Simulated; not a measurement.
# MgBe2N2: results and run times by method

The system is a crystal of composition MgBe2N2. A relaxation of cell and atoms at the r²SCAN level (5 atoms, 12×12×6 k mesh) took 1.7 min, on 1 thread of an Arm Neoverse N1. Every run below took under five minutes.

Starting cell: 5 atoms, space group P-3m1, edges of 2.957, 2.957 and 5.100 Å, angles of 90°, 90° and 120°, 7.72 Å³ per atom. Relaxations of cell and atoms, run with an electronic-structure code. Settings: a 12×12×6 k mesh; no spin polarisation. Each one ran with 1 thread of an Arm Neoverse N1.
- LDA (plane waves to 420 eV with PAW): 74 s; relaxed volume 7.33 Å³/atom, gap 4.17 eV
- PBE (plane waves to 420 eV with PAW): 21 s; relaxed volume 7.72 Å³/atom, gap 4.07 eV
- r²SCAN (plane waves to 500 eV with PAW): 1.7 min; relaxed volume 7.57 Å³/atom, gap 4.79 eV

No ratio to PBE is drawn for r²SCAN, since the runs differ in settings.

The r²SCAN run was launched with `dft run input.yaml --threads 1 --pin off --max-ram 3072MiB --backend cpu --events-out ev --progress --plain --runs-dir out`.

Times are wall-clock times, each measured once on a shared host, where other jobs can slow it. The program was a development build of December 2026, and later builds may differ in speed. Gaps are read on the k mesh, which can miss the band edges. Results belong to these settings; their convergence is not shown here.
